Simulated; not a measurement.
# What HF and r²SCAN cost for AlSiH3OF2

AlSiH3OF2 (SMILES [F][AlH-]([F])[O+]=[SiH2]) has 8 atoms, and is taken here as neutral and with spin multiplicity 1. A run at the r²SCAN-D4/def2-SVP level (93 basis functions) needed 5.4 s, on 1 thread of an AMD EPYC (Zen 3). Every run below took under ten seconds.

Neighbour distances include: Al–F 1.66 to 1.67 Å, Si–O 1.52 Å, Al–O 1.91 Å, Si–H 1.45 Å. Single points, run with an electronic-structure code. Each one ran with 1 thread of an AMD EPYC (Zen 3).
- r²SCAN-D4 (def2-SVP, 93 functions; no search from other starts): 5.4 s; energy −808.23997 hartree, HOMO–LUMO gap 2.36 eV
- HF (STO-3G, 36 functions): 0.72 s; energy −796.32631 hartree

No cost ratio is given, since the runs differ in settings.

The r²SCAN-D4/def2-SVP run was launched with `dft run input.yaml --threads 1 --pin off --max-ram 2610MiB --events-out events.jsonl --progress --plain --runs-dir runs`.

Each time is the wall time of a single run on a shared host, where other jobs can slow it. The times of the program are those of a development build of December 2026. Unless noted, its times include a search for a lower state from other starts. The results hold for the settings shown, and need not be converged.
